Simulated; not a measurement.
# Timings for WH4F2: PBE, PBE0 and more

WH4F2 has 7 atoms, and is taken here as neutral and with spin multiplicity 1. A geometry optimisation at the PBE0-D4/def2-mTZVP level (86 basis functions) finished in 21 s, on 2 threads of an Arm Neoverse V1. Every run below took under a minute.

Neighbour distances at the start: W–F 1.85 Å, W–H 1.72 Å. Geometry optimisations, run with an electronic-structure code. Settings: core potential.
- PBE-D4 (def2-SVP, 80 functions): 32 s on 1 thread of an Arm Neoverse V2; energy −268.88176 hartree, dipole 1.56 D
- r²SCAN-D4 (def2-SVP, 80 functions): 32 s on 2 threads of an Arm Neoverse V2; energy −268.97699 hartree, dipole 1.56 D
- HF (def2-SVP, 80 functions): 8.2 s on 2 threads of an Arm Neoverse V1; energy −267.37212 hartree, dipole 1.03 D
- PBE0-D4 (def2-mTZVP, 86 functions): 21 s on 2 threads of an Arm Neoverse V1; energy −269.04321 hartree, dipole 1.14 D

No ratio to PBE-D4/def2-SVP is drawn for r²SCAN-D4/def2-SVP or PBE0-D4/def2-mTZVP, since the runs differ in hardware or settings.

The PBE0-D4/def2-mTZVP run was launched with `dft run input.yaml --threads 2 --pin off --max-ram 3072MiB --backend cpu --events-out ev --progress --plain --runs-dir out`.

Each time is the wall time of a single run on a shared host, where other jobs can slow it. The program was a development build of December 2026, and later builds may differ in speed. Unless noted, its times include a search for a lower state from other starts. The results hold for the settings shown, and need not be converged.
